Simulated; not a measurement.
# MoTe2: results and run times by method

MoTe2 has 3 atoms, and is taken here with a charge of −1 and with spin multiplicity 2. A run at the PBE0-D4/def2-TZVPD level (158 basis functions) took 11 s, on 4 threads of an Arm Neoverse V2, building on an earlier run. Every run below took under a minute.

Neighbour distances: Mo–Te 2.43 Å. Single points, run with an electronic-structure code. Settings: def2-TZVPD (158 functions); unrestricted; no search from other starts; core potential; started from an earlier run. Each one ran with 4 threads of an Arm Neoverse V2.
- PBE-D4: 6.5 s; energy −604.38323 hartree
- r²SCAN-D4: 18 s; energy −604.60765 hartree
- PBE0-D4: 11 s; energy −604.36682 hartree

No ratio to PBE-D4 is drawn for r²SCAN-D4 or PBE0-D4, because of a start from an earlier run. The highest filled level lies above zero in at least one run, where the extra charge is then held only by the finite basis. ⟨S²⟩ of the unrestricted determinant reaches 1.72, against 0.75 for a pure spin state.

The PBE0-D4 run was launched with `dft run in.yaml --threads 4 --pin off --events-out ev --progress --plain --max-ram 3916MiB`.

Each time is the wall time of a single run on a host shared with other jobs, which makes it rough. The program was a development build of December 2026, and later builds may differ in speed. The results hold for the settings shown, and need not be converged.
